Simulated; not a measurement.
# The cost of calculations on Au3

Au3 has 3 atoms, and is taken here with a charge of +1 and with spin multiplicity 1. A run at the CCSD(T)/def2-TZVP level (120 basis functions) needed 14 s, on 4 threads of an Arm Neoverse V1, building on an earlier run. Every run below took under a minute.

Neighbour distances: Au–Au 2.64 Å. Single points, run with an electronic-structure code. Settings: no search from other starts; core potential. Each run used 4 threads of an Arm Neoverse V1.

| Method | Basis | Energy (hartree) | Correlation energy (hartree) | HOMO–LUMO gap (eV) | Wall time | Notes |
| --- | --- | --- | --- | --- | --- | --- |
| PBE-D4 | def2-TZVP (120 functions) | −407.10455 | – | 2.22 | 1.1 s | started from an earlier run |
| r²SCAN-D4 | def2-TZVP (120 functions) | −407.14878 | – | 2.57 | 2.5 s | started from an earlier run |
| HF | def2-TZVP (120 functions) | −404.19731 | – | 9.30 | 0.70 s | started from an earlier run |
| B3LYP-D4 | def2-TZVP (120 functions) | −407.13065 | – | 3.90 | 1.6 s | started from an earlier run |
| PBE0-D4 | def2-mTZVP (108 functions) | −406.95295 | – | – | 1.4 s | also forces |
| ωB97M-V | def2-TZVP (120 functions) | −406.71954 | – | 8.64 | 5.5 s | started from an earlier run |
| PBE-QIDH | def2-TZVP (120 functions) | −406.39696 | – | – | 2.7 s | no frozen orbitals; started from an earlier run |
| RPA@PBE | def2-TZVP (120 functions) | −405.68668 | −1.55870 | – | 3.0 s | no frozen orbitals; started from an earlier run |
| CCSD(T) | def2-TZVP (120 functions) | −405.35687 | −1.15956 | – | 14 s | no frozen orbitals; started from an earlier run |

No ratio to PBE-D4/def2-TZVP is drawn for the higher levels, because of different settings or a start from an earlier run.

The CCSD(T)/def2-TZVP run was launched with `dft run in.yaml --threads 4 --pin off --events-out ev --progress --plain --max-ram 3916MiB`.

Each time is the wall time of a single run on a shared host, where other jobs can slow it. The times of the program are those of a development build of December 2026. Results belong to these settings; their convergence is not shown here.
